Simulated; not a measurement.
# CH4Cl2SiTe: results and run times by method

CH4Cl2SiTe (SMILES Cl[SiH2]C[Te]Cl) has 9 atoms, and is taken here as neutral and with spin multiplicity 1. A run at the r²SCAN-D4/def2-SVP level (114 basis functions) needed 2.3 s, on 2 threads of an Intel Xeon Platinum 8259CL (Cascade Lake). Every run below took under ten seconds.

Neighbour distances include: Te–Cl 2.34 Å, C–Te 2.15 Å, Si–Cl 2.01 Å, Si–C 1.89 Å. Single points, computed with an electronic-structure code. Hardware for each run: 2 threads of an Intel Xeon Platinum 8259CL (Cascade Lake).
- r²SCAN-D4 (def2-SVP, 114 functions; no search from other starts; core potential): 2.3 s; energy −1518.06623 hartree
- HF (STO-3G, 63 functions): 0.99 s; energy −7781.72893 hartree

No ratio is drawn from the two times, since the runs differ in settings.

The r²SCAN-D4/def2-SVP run was launched with `dft run input.yaml --threads 2 --pin off --max-ram 4350MiB --events-out events.jsonl --progress --plain --runs-dir runs`.

Times are wall-clock times, each measured once on a shared host, where other jobs can slow it. The program was a development build of December 2026, and later builds may differ in speed. Unless noted, its times include a search for a lower state from other starts. The results hold for the settings shown, and need not be converged.
